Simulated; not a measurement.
CH5Ge2N: results and run times by method

CH5Ge2N (SMILES C[NH][Ge]#[GeH]) has 9 atoms, and is taken here as neutral and with spin multiplicity 1. A run at the r²SCAN-D4/def2-SVP level (117 basis functions) needed 4.2 s, on 2 threads of an Intel Xeon at 2.5 GHz (Skylake/Cascade Lake). Every run below took under ten seconds.

Neighbour distances include: Ge–Ge 2.55 Å, Ge–N 1.82 Å, C–N 1.45 Å, Ge–H 1.63 Å. Single points, computed with an electronic-structure code. Each one ran with 2 threads of an Intel Xeon at 2.5 GHz (Skylake/Cascade Lake).

Method     Basis                     Energy (hartree)  HOMO–LUMO gap (eV)  Wall time  Notes
r²SCAN-D4  def2-SVP (117 functions)  −4249.16338       0.73                4.2 s      no search from other starts
HF         STO-3G (51 functions)     −4197.47514       –                   1.0 s

No ratio is drawn from the two times, since the runs differ in settings.

The r²SCAN-D4/def2-SVP run was launched with:
    dft run input.yaml --threads 2 --pin off --max-ram 4350MiB --events-out events.jsonl --progress --plain --runs-dir runs

Times are wall-clock times, each measured once on a shared host, where other jobs can slow it. The times of the program are those of a development build of December 2026. Unless noted, its times include a search for a lower state from other starts. The results hold for the settings shown, and need not be converged.
